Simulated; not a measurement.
# Timings for Al32N31F: PBE, HSE06 and more

The system is a supercell of composition Al32N31F with a charge of −1 per cell. A run at the HSE06 level (64 atoms, 1×1×1 shifted k mesh) finished in 4.2 min, on 7 threads of an Arm Neoverse V2. Every run below took under five minutes.

Cell: 64 atoms, edges of 8.755 Å, angles of 90°, 10.49 Å³ per atom. Single points with forces, populations and analysis of states, computed with an electronic-structure code. Settings: a 1×1×1 shifted k mesh; spin-polarised; symmetry off.

| Method | Basis | Gap (eV) | Largest force (eV/Å) | Net moment (μB) | Wall time | Hardware |
| --- | --- | --- | --- | --- | --- | --- |
| LDA | PAW, 420 eV | 0.14 | 0.154 | 1.00 | 6.6 s | 1 × NVIDIA H100 + 2 threads, AMD EPYC 7R13 (Zen 3) |
| PBE | PAW, 420 eV | 0.31 | 0.111 | 1.00 | 7.2 s | 1 × NVIDIA H100 + 2 threads, AMD EPYC 7R13 (Zen 3) |
| r²SCAN | PAW, 500 eV | 0.48 | 0.232 | 1.00 | 11 s | 1 × NVIDIA H100 + 2 threads, AMD EPYC 7R13 (Zen 3) |
| HSE06 | PAW, 420 eV | 0.64 | 0.174 | 1.00 | 4.2 min | 7 threads, Arm Neoverse V2 |
| PBE0 | PAW, 420 eV | 1.31 | 0.181 | 1.00 | 34 s | 1 × NVIDIA H100 + 2 threads, AMD EPYC 7R13 (Zen 3) |

No ratio to PBE is drawn for r²SCAN, HSE06 or PBE0, because of different hardware or settings or searches for a lower state. The gap is 0.33 eV wider with HSE06 than with PBE. At one k point in this cell, the results of HSE06 and PBE0 may be off.

The HSE06 run was launched with `dft run in.yaml --threads 7 --pin off --max-ram 13300MiB --runs-dir r --events-out ev --progress --plain`.

Times are wall-clock times, each measured once on a shared host, where other jobs can slow it. Other jobs may have used the GPU too. The times of the program are those of a development build of December 2026. With spin, its times can include a search for a lower state. Gaps lie between the cell's highest filled and lowest empty level on the k mesh. The 1×1×1 mesh is coarse, and a denser one would cost more. Results belong to these settings; their convergence is not shown here.
